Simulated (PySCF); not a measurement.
What LC-ωPBE and PBE0 cost for Ga3GeN4H9O3

Ga3GeN4H9O3 has 20 atoms, and is taken here as neutral and with spin multiplicity 1. An NMR calculation at the PBE0/pcSseg-1 level (328 basis functions) finished in 5.3 min in PySCF, on 1 thread of an Arm Neoverse N1.

Neighbour distances include: Ga–Ge 2.97 Å, Ga–Ga 2.92 to 2.95 Å, Ge–O 1.73 to 1.79 Å, Ga–O 2.18 to 2.24 Å. NMR calculations, run with PySCF 2.14.0 (with in-house routines). Settings: density fitting. Each one ran with 1 thread of an Arm Neoverse N1.

Method   Basis                     Mean H shielding (ppm)  HOMO–LUMO gap (eV)  Wall time  Notes
LC-ωPBE  STO-3G (116 functions)    36.02                   7.00                94 s       continuum solvent, tetrahydrofuran
PBE0     pcSseg-1 (328 functions)  28.71                   4.46                5.3 min    also field gradients and a triplet excitation
WP04     6-31G* (244 functions)    29.89                   3.40                4.2 min    also field gradients and a triplet excitation

No ratio to LC-ωPBE/STO-3G is drawn for PBE0/pcSseg-1 or WP04/6-31G*, since the runs differ in settings.

Each time is the wall time of a single run on a host shared with other jobs, which makes it rough. Results belong to these settings; their convergence is not shown here.
